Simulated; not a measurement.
# SiNH5SeSO: results and run times by method

SiNH5SeSO (SMILES N[Si](O)(S)[SeH]) has 10 atoms, and is taken here as neutral and with spin multiplicity 1. A run at the CCSD(T)/def2-TZVPP level (264 basis functions) took 85 s, on 4 threads of an Intel Xeon 6975P-C (Granite Rapids).

Neighbour distances include: Si–Se 2.29 Å, Si–S 2.13 Å, Si–O 1.64 Å, Si–N 1.69 Å. Single points, run with an electronic-structure code. Each run used 4 threads of an Intel Xeon 6975P-C (Granite Rapids).

| Method | Basis | Energy (hartree) | Correlation energy (hartree) | HOMO–LUMO gap (eV) | Dipole (D) | Wall time | Notes |
| --- | --- | --- | --- | --- | --- | --- | --- |
| LDA | def2-TZVPP (264 functions) | −3215.51608 | – | 4.76 | – | 1.1 s |  |
| BLYP-D4 | def2-TZVPP (264 functions) | −3222.47891 | – | 4.69 | – | 1.7 s |  |
| B97M-V | def2-TZVPP (264 functions) | −3221.81925 | – | 5.32 | – | 5.5 s |  |
| r²SCAN-D4 | def2-TZVPP (264 functions) | −3222.33913 | – | 5.37 | 1.99 | 3.9 s | also forces |
| HSE06-D4 | def2-TZVPP (264 functions) | −3221.76843 | – | 6.09 | – | 3.6 s |  |
| LC-ωPBE | def2-TZVPP (264 functions) | −3221.85481 | – | 11.78 | – | 2.7 s |  |
| PBE0-D4 | def2-TZVPP (264 functions) | −3221.78598 | – | 6.87 | – | 3.7 s |  |
| PBE-QIDH | def2-TZVPP (264 functions) | −3221.27635 | – | – | – | 4.6 s | 21 frozen orbitals |
| MP2 | def2-QZVPP (493 functions) | −3220.24114 | −1.39129 | – | – | 21 s | 21 frozen orbitals |
| RPA@PBE | def2-TZVPP (264 functions) | −3220.32705 | −1.62062 | – | – | 4.7 s | 21 frozen orbitals |
| CCSD(T) | def2-TZVPP (264 functions) | −3219.88007 | −1.10457 | – | – | 85 s | 21 frozen orbitals |

At the same numerical settings on the same kind of machine, PBE-QIDH/def2-TZVPP took about 4.0 times as long as LDA/def2-TZVPP, RPA@PBE/def2-TZVPP about 4.1 times and CCSD(T)/def2-TZVPP about 74 times. No ratio to LDA/def2-TZVPP is drawn for r²SCAN-D4/def2-TZVPP or MP2/def2-QZVPP, since the runs differ in settings.

The CCSD(T)/def2-TZVPP run was launched with `dft run in.yaml --threads 4 --pin off --events-out ev --progress --plain --max-ram 10444MiB`.

Times are wall-clock times, each measured once on a shared host, where other jobs can slow it. The program was a development build of December 2026, and later builds may differ in speed. Unless noted, its times include a search for a lower state from other starts. The results hold for the settings shown, and need not be converged.
